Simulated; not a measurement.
# C3H10AlN at 11 levels of theory: results, times and hardware

C3H10AlN (SMILES CC(C)[NH][AlH2]) has 15 atoms, and is taken here as neutral and with spin multiplicity 1. A run at the CCSD(T)/def2-TZVPP level (306 basis functions) took 17 min, on 4 threads of an Arm Neoverse V1.

Neighbour distances include: Al–N 1.77 Å, C–N 1.45 Å, C–C 1.52 Å, Al–H 1.58 Å. Single points, run with an electronic-structure code. Hardware for each run: 4 threads of an Arm Neoverse V1.

| Method | Basis | Energy (hartree) | Correlation energy (hartree) | HOMO–LUMO gap (eV) | Dipole (D) | Wall time | Notes |
| --- | --- | --- | --- | --- | --- | --- | --- |
| LDA | def2-TZVPP (306 functions) | −414.95518 | – | 4.20 | – | 1.8 s |  |
| BLYP-D4 | def2-TZVPP (306 functions) | −417.54447 | – | 4.22 | – | 3.1 s |  |
| B97M-V | def2-TZVPP (306 functions) | −417.55857 | – | 4.68 | – | 12 s |  |
| r²SCAN-D4 | def2-TZVPP (306 functions) | −417.48091 | – | 4.79 | 1.33 | 7.0 s | also forces |
| HSE06-D4 | def2-TZVPP (306 functions) | −417.27478 | – | 5.46 | – | 4.6 s |  |
| PBE0-D4 | def2-TZVPP (306 functions) | −417.29248 | – | 6.23 | – | 4.1 s |  |
| r²SCANh-D4 | def2-TZVPP (306 functions) | −417.47272 | – | 5.51 | – | 7.0 s |  |
| PBE-QIDH | def2-TZVPP (306 functions) | −417.17526 | – | – | – | 8.5 s | 9 frozen orbitals |
| MP2 | def2-QZVPP (598 functions) | −416.78907 | −0.88219 | – | – | 48 s | 9 frozen orbitals |
| RPA@PBE | def2-TZVPP (306 functions) | −417.25319 | −1.41639 | – | – | 8.5 s | 9 frozen orbitals |
| CCSD(T) | def2-TZVPP (306 functions) | −416.80786 | −0.91681 | – | – | 17 min | 9 frozen orbitals |

With matching settings and hardware, PBE-QIDH/def2-TZVPP took about 4.7 times as long as LDA/def2-TZVPP, RPA@PBE/def2-TZVPP about 4.7 times and CCSD(T)/def2-TZVPP about 550 times. No ratio to LDA/def2-TZVPP is drawn for r²SCAN-D4/def2-TZVPP or MP2/def2-QZVPP, since the runs differ in settings.

The CCSD(T)/def2-TZVPP run was launched with `dft run in.yaml --threads 4 --pin off --events-out ev --progress --plain --max-ram 10444MiB`.

Times are wall-clock times, each measured once on a shared host, where other jobs can slow it. The program was a development build of December 2026, and later builds may differ in speed. Unless noted, its times include a search for a lower state from other starts. The results hold for the settings shown, and need not be converged.
